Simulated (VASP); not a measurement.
# Timings for ReZn: LDA, r²SCAN and more

The system is a crystal of composition ReZn. A run at the r²SCAN level (2 atoms, 12×12×7 k mesh) needed 80 s in VASP, with 1 MPI rank on an Intel Xeon. Every run below took under ten minutes.

Cell: 2 atoms, space group P-6m2, edges of 2.748, 2.748 and 4.494 Å, angles of 90°, 90° and 120°, 14.70 Å³ per atom. Single points with forces and stress, run with VASP 6.6.1. Settings: no spin polarisation.
- LDA (plane waves to 600 eV with PAW (Re, Zn); 12×12×7 mesh; also fields on a grid): 19 s with 1 MPI rank on an Intel Xeon; no gap, pressure −13.5 GPa
- PBEsol (plane waves to 600 eV with PAW (Re, Zn); 12×12×7 mesh; also fields on a grid): 22 s with 1 MPI rank on an Intel Xeon; no gap, pressure −9.2 GPa
- r²SCAN (plane waves to 660 eV with PAW (Re, Zn); 12×12×7 mesh): 80 s with 1 MPI rank on an Intel Xeon; no gap, pressure −6.7 GPa
- r²SCAN (plane waves to 660 eV with PAW (Re, Zn); 21×21×10 mesh; also fields on a grid): 8.1 min with 1 MPI rank on an AMD EPYC (Zen 5); no gap, pressure −6.6 GPa

No ratio to LDA is drawn for r²SCAN (12×12×7 mesh) or r²SCAN (21×21×10 mesh), since the runs differ in hardware or settings. The times of r²SCAN (12×12×7 mesh) and r²SCAN (21×21×10 mesh) include a first step with PBE, which took 23 s and 1.8 min.

Each step of the r²SCAN (12×12×7 mesh) run was launched with `mpirun -np 1 vasp_std > vasp.out`.

Times are wall-clock times, each measured once on a host shared with other jobs, which makes it rough. The results hold for the settings shown, and need not be converged.
